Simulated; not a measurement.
# Timings for NiSi: PBE and r²SCAN

The system is a crystal of composition NiSi. A run at the r²SCAN level (2 atoms, 14×14×14 k mesh) finished in 18 s, on 1 thread of an Arm Neoverse V1. Every run below took under a minute.

Cell: 2 atoms, space group F-43m, edges of 3.641 Å, angles of 60°, 17.07 Å³ per atom. Single points with forces and stress, computed with an electronic-structure code. Settings: a 14×14×14 k mesh. Each run used 1 thread of an Arm Neoverse V1.

| Method | Basis | Gap (eV) | Pressure (GPa) | Wall time | Notes |
| --- | --- | --- | --- | --- | --- |
| PBE | PAW, 420 eV | none | 0.0 | 24 s | spin-polarised; also populations |
| r²SCAN | PAW, 500 eV | none | −2.5 | 18 s | no spin polarisation; also fields on a grid |

No cost ratio is given, since the runs differ in settings.

The r²SCAN run was launched with `dft run input.yaml --threads 1 --pin off --max-ram 2560MiB --backend cpu --events-out ev --progress --plain --runs-dir out`.

Each time is the wall time of a single run on a host shared with other jobs, which makes it rough. The program was a development build of December 2026, and later builds may differ in speed. Some runs may not have reached the lowest state. Results belong to these settings; their convergence is not shown here.
